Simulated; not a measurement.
# What PBE and CCSD(T) cost for B2H4F2

B2H4F2 has 8 atoms, and is taken here as neutral and with spin multiplicity 1. A run at the CCSD(T)/def2-TZVPP level (180 basis functions) needed 19 s, on 4 threads of an Arm Neoverse V2, building on an earlier run. Every run below took under a minute.

Neighbour distances: B–F 1.34 Å, B–B 1.77 Å, B–H 1.19 to 1.41 Å. Single points, computed with an electronic-structure code. Settings: no search from other starts.

| Method | Basis | Energy (hartree) | Correlation energy (hartree) | HOMO–LUMO gap (eV) | Dipole (D) | Wall time | Hardware | Notes |
| --- | --- | --- | --- | --- | --- | --- | --- | --- |
| PBE-D4 | def2-TZVP (148 functions) | −251.71790 | – | 7.58 | – | 0.65 s | 4 threads, Arm Neoverse V2 | started from an earlier run |
| revPBE-D4 | def2-TZVP (148 functions) | −251.92184 | – | 7.66 | – | 0.65 s | 4 threads, Arm Neoverse V2 | started from an earlier run |
| B97M-V | def2-TZVP (148 functions) | −251.94542 | – | 8.33 | – | 2.6 s | 4 threads, Arm Neoverse V2 | started from an earlier run |
| r²SCAN | aug-cc-pVDZ (128 functions) | −251.79065 | – | – | 0.65 | 2.4 s | 2 threads, Intel Xeon Platinum 8375C (Ice Lake) | also forces |
| HF | def2-TZVP (148 functions) | −250.76871 | – | 16.93 | – | 0.40 s | 4 threads, Arm Neoverse V2 | started from an earlier run |
| B3LYP-D4 | def2-TZVP (148 functions) | −252.01569 | – | 9.66 | – | 0.80 s | 4 threads, Arm Neoverse V2 | started from an earlier run |
| BHLYP-D4 | def2-TZVP (148 functions) | −251.89945 | – | 12.62 | – | 0.85 s | 4 threads, Arm Neoverse V2 | started from an earlier run |
| PBE0-D4 | def2-TZVP (148 functions) | −251.73334 | – | 10.10 | – | 0.85 s | 4 threads, Arm Neoverse V2 | started from an earlier run |
| B2PLYP | def2-TZVP (148 functions) | −251.83136 | – | – | – | 1.2 s | 4 threads, Arm Neoverse V2 | 4 frozen orbitals; started from an earlier run |
| MP2 | def2-TZVP (148 functions) | −251.50050 | −0.73179 | – | – | 1.1 s | 4 threads, Arm Neoverse V2 | 4 frozen orbitals; started from an earlier run |
| RPA@PBE | def2-TZVP (148 functions) | −251.88538 | −1.16411 | – | – | 1.3 s | 4 threads, Arm Neoverse V2 | 4 frozen orbitals; started from an earlier run |
| CCSD(T) | def2-TZVPP (180 functions) | −251.55905 | −0.78949 | – | – | 19 s | 4 threads, Arm Neoverse V2 | 4 frozen orbitals; started from an earlier run |

No ratio to PBE-D4/def2-TZVP is drawn for the higher levels, because of different hardware or settings or a start from an earlier run.

The CCSD(T)/def2-TZVPP run was launched with `dft run in.yaml --threads 4 --pin off --events-out ev --progress --plain --max-ram 3916MiB`.

Times are wall-clock times, each measured once on a host shared with other jobs, which makes it rough. The times of the program are those of a development build of December 2026. Results belong to these settings; their convergence is not shown here.
